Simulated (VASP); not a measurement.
Timings for Mg3Cd5O8: PBEsol and HSE06

The system is a periodic cell of composition Mg3Cd5O8. A run at the HSE06 level (64 atoms, 1×1×1 k mesh) needed 9.8 min in VASP, on one NVIDIA H100 GPU and 1 MPI rank on an AMD EPYC 7R13 (Zen 3). Every run below took under ten minutes.

Cell: 64 atoms, space group P1, edges of 9.076 Å, angles of 90°, 11.68 Å³ per atom. Single points with forces and stress, computed with VASP 6.6.1. Settings: plane waves to 520 eV with PAW (Cd, Mg, O); no spin polarisation.

Method  k mesh         Gap (eV)  Pressure (GPa)  Largest force (eV/Å)  Wall time  Hardware                                                 Notes
PBEsol  1×1×1 shifted  3.26      1.1             0.110                 7.4 min    1 MPI rank, Intel Xeon Platinum 8481C (Sapphire Rapids)
HSE06   1×1×1          1.65      1.4             0.133                 9.8 min    1 × NVIDIA H100 + 1 MPI rank, AMD EPYC 7R13 (Zen 3)      PRECFOCK = Fast

No ratio is drawn from the two times, since the runs differ in hardware and settings. The time of HSE06 includes a first step with PBE, which took 1.7 min.

Each step of the HSE06 run was launched with:
    mpirun -np 1 vasp_gam > vasp.out

Times are wall-clock times, each measured once on a host shared with other jobs, which makes it rough. Other jobs may have used the GPU too. Gaps are read on the k mesh, which can miss the band edges. Results belong to these settings; their convergence is not shown here.
